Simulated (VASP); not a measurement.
ThIr3: results and run times by method

The system is a crystal of composition ThIr3. A run at the r²SCAN level (4 atoms, 8×8×8 k mesh) finished in 5.4 min in VASP, with 1 MPI rank on an Intel Xeon. Every run below took under ten minutes.

Cell: 4 atoms, space group Pm-3m, edges of 4.152 Å, angles of 90°, 17.89 Å³ per atom. Single points, run with VASP 6.6.1. Settings: an 8×8×8 k mesh; no spin polarisation. Each run used 1 MPI rank on an Intel Xeon.

Method  Basis                 Gap (eV)  Pressure (GPa)  Wall time  Notes
PBE     PAW (Ir, Th), 500 eV  none      0.4             44 s       also fields on a grid
PBEsol  PAW (Ir, Th), 500 eV  none      −7.6            43 s       also fields on a grid
r²SCAN  PAW (Ir, Th), 800 eV  none      −2.0            5.4 min

No ratio to PBE is drawn for r²SCAN, since the runs differ in settings. The time of r²SCAN includes a first step with PBE, which took 86 s.

Each step of the r²SCAN run was launched with:
    mpirun -np 1 vasp_std > vasp.out

Times are wall-clock times, each measured once on a host shared with other jobs, which makes it rough. Results belong to these settings; their convergence is not shown here.
